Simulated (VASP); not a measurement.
# Zr4Cl: results and run times by method

The system is a crystal of composition Zr4Cl. A run at the r²SCAN level (5 atoms, 6×6×10 k mesh) took 11 min in VASP, with 1 MPI rank on an Intel Xeon.

Cell: 5 atoms, space group Cmmm, edges of 5.710, 5.710 and 3.420 Å, angles of 90°, 90° and 92.4°, 22.28 Å³ per atom. Single points with forces and stress, computed with VASP 6.6.1. Settings: a 6×6×10 k mesh; no spin polarisation.

| Method | Basis | Gap (eV) | Pressure (GPa) | Largest force (eV/Å) | Wall time | Hardware | Notes |
| --- | --- | --- | --- | --- | --- | --- | --- |
| PBE | PAW (Cl, Zr_sv), 500 eV | none | 0.1 | 0.029 | 2.9 min | 1 MPI rank, AMD EPYC 7R13 (Zen 3) |  |
| r²SCAN | PAW (Cl, Zr_sv), 550 eV | none | −0.1 | 0.018 | 11 min | 1 MPI rank, Intel Xeon | also fields on a grid |

No ratio is drawn from the two times, since the runs differ in hardware and settings. The time of r²SCAN includes a first step with PBE, which took 2.8 min.

Each step of the r²SCAN run was launched with `mpirun -np 1 vasp_std > vasp.out`.

Times are wall-clock times, each measured once on a shared host, where other jobs can slow it. Results belong to these settings; their convergence is not shown here.
